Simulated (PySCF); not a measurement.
# Timings for C6H7NO: KT3, PBE0 and more

C6H7NO (SMILES C#CC1CCNC1=O) has 15 atoms, and is taken here as neutral and with spin multiplicity 1. An NMR calculation at the PBE0/pcSseg-1 level (171 basis functions) finished in 18 s in PySCF, on 1 thread of an Arm Neoverse V2.

Neighbour distances include: C–O 1.21 Å, C–N 1.35 to 1.44 Å, C–C 1.20 to 1.54 Å, N–H 1.01 Å. NMR calculations, computed with PySCF 2.14.0 (with in-house routines). Settings: density fitting. Each run used 1 thread of an Arm Neoverse V2.

| Method | Basis | Mean C shielding (ppm) | Mean H shielding (ppm) | HOMO–LUMO gap (eV) | Wall time | Notes |
| --- | --- | --- | --- | --- | --- | --- |
| KT3 | def2-SVPD (219 functions) | 128.1 | 28.93 | 5.11 | 62 s |  |
| PW91 | pcSseg-1 (171 functions) | 107.5 | 28.75 | 5.05 | 46 s | also field gradients |
| PBE0 | pcSseg-1 (171 functions) | 112.3 | 28.82 | 7.60 | 18 s | also field gradients |

No ratio to KT3/def2-SVPD is drawn for PBE0/pcSseg-1, since the runs differ in settings.

Each time is the wall time of a single run on a shared host, where other jobs can slow it. The results hold for the settings shown, and need not be converged.
